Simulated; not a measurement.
# The cost of calculations on C5H4ClNSi

C5H4ClNSi (SMILES N#CC1=C(Cl)C=C[SiH2]1) has 12 atoms, and is taken here as neutral and with spin multiplicity 1. A run at the r²SCAN-D4/def2-SVP level (140 basis functions) took 14 s, on 2 threads of an Intel Xeon at 2.5 GHz (Skylake/Cascade Lake). Every run below took under a minute.

Neighbour distances include: C–Cl 1.72 Å, Si–C 1.89 to 1.90 Å, C–N 1.15 Å, C–C 1.34 to 1.45 Å. Single points, computed with an electronic-structure code. Each run used 2 threads of an Intel Xeon at 2.5 GHz (Skylake/Cascade Lake).

| Method | Basis | Energy (hartree) | HOMO–LUMO gap (eV) | Wall time | Notes |
| --- | --- | --- | --- | --- | --- |
| r²SCAN-D4 | def2-SVP (140 functions) | −996.71567 | 3.03 | 14 s | no search from other starts |
| HF | STO-3G (52 functions) | −983.21888 | – | 2.1 s |  |

No ratio is drawn from the two times, since the runs differ in settings.

The r²SCAN-D4/def2-SVP run was launched with `dft run input.yaml --threads 2 --pin off --max-ram 5220MiB --events-out events.jsonl --progress --plain --runs-dir runs`.

Each time is the wall time of a single run on a host shared with other jobs, which makes it rough. The times of the program are those of a development build of December 2026. Unless noted, its times include a search for a lower state from other starts. Results belong to these settings; their convergence is not shown here.
